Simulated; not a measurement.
# LiZrN: results and run times by method

The system is a crystal of composition LiZrN. A run at the r²SCAN level (6 atoms, 6×6×10 k mesh) took 2.1 min, on 1 thread of an Arm Neoverse V1.

Cell: 6 atoms, space group Cmmm, edges of 5.177, 5.177 and 3.151 Å, angles of 90°, 90° and 105°, 13.60 Å³ per atom. Single points with forces, stress, bands on a path, DOS, Bader charges, populations and fields on a grid, computed with an electronic-structure code. Settings: a 6×6×10 k mesh; no spin polarisation. Hardware for each run: 1 thread of an Arm Neoverse V1.

| Method | Basis | Gap (eV) | Pressure (GPa) | Largest force (eV/Å) | Wall time |
| --- | --- | --- | --- | --- | --- |
| PBE | PAW, 420 eV | none | 0.0 | 0.001 | 91 s |
| r²SCAN | PAW, 500 eV | none | −0.9 | 0.014 | 2.1 min |

No ratio is drawn from the two times, since the runs differ in settings.

The r²SCAN run was launched with `dft run input.yaml --threads 1 --pin off --max-ram 2560MiB --backend cpu --events-out ev --progress --plain --runs-dir out`.

Each time is the wall time of a single run on a shared host, where other jobs can slow it. The program was a development build of December 2026, and later builds may differ in speed. Results belong to these settings; their convergence is not shown here.
